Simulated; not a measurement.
# C4H5Cl2FO: results and run times by method

C4H5Cl2FO (SMILES COC(Cl)=C(Cl)CF) has 13 atoms, and is taken here as neutral and with spin multiplicity 1. A run at the r²SCAN-D4/def2-SVP level (145 basis functions) needed 2.2 s, on 4 threads of an Arm Neoverse V1. Every run below took under ten seconds.

Neighbour distances include: C–Cl 1.73 Å, C–F 1.38 Å, C–O 1.34 to 1.42 Å, C–C 1.34 to 1.50 Å. Single points, computed with an electronic-structure code. Each run used 4 threads of an Arm Neoverse V1.
- r²SCAN-D4 (def2-SVP, 145 functions; no search from other starts): 2.2 s; energy −1250.08483 hartree
- HF (STO-3G, 53 functions): 0.24 s; energy −1233.51492 hartree

No cost ratio is given, since the runs differ in settings.

The r²SCAN-D4/def2-SVP run was launched with `dft run input.yaml --threads 4 --pin off --max-ram 7830MiB --events-out events.jsonl --progress --plain --runs-dir runs`.

Times are wall-clock times, each measured once on a host shared with other jobs, which makes it rough. The times of the program are those of a development build of December 2026. Unless noted, its times include a search for a lower state from other starts. The results hold for the settings shown, and need not be converged.
